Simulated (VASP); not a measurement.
# Timings for K2SnCl5: PBEsol and r²SCAN

The system is a supercell of composition K2SnCl5. A run at the r²SCAN level (8 atoms, 3×3×3 shifted k mesh) finished in 9.0 min in VASP, with 1 MPI rank on an Intel Xeon Platinum 8481C (Sapphire Rapids). Every run below took under ten minutes.

Cell: 8 atoms, edges of 7.110 Å, angles of 60°, 31.77 Å³ per atom. Single point with forces and stress, run with VASP 6.6.1. Settings: plane waves to 400 eV with PAW (Cl, K_sv, Sn_d); a 3×3×3 k mesh; no spin polarisation. PBEsol took 2.2 min with 1 MPI rank on an Intel Xeon. Result: no gap, pressure 0.0 GPa, largest force 0.013 eV/Å.

Another structure of this composition: 8 atoms, edges of 6.826, 6.888 and 6.756 Å, angles of 59.7°, 60.4° and 59.6°, 28.00 Å³ per atom. Single point with forces and stress, run with VASP 6.6.1. Settings: plane waves to 440 eV with PAW (Cl, K_sv, Sn_d); a 3×3×3 shifted k mesh; no spin polarisation. r²SCAN took 9.0 min with 1 MPI rank on an Intel Xeon Platinum 8481C (Sapphire Rapids). Result: no gap, pressure 8.9 GPa, largest force 3.954 eV/Å.

The forces show that the atoms are well away from equilibrium. The time of r²SCAN includes a first step with PBE, which took 2.4 min.

Each step of the r²SCAN run was launched with `mpirun -np 1 vasp_std > vasp.out`.

Times are wall-clock times, each measured once on a shared host, where other jobs can slow it. The results hold for the settings shown, and need not be converged.
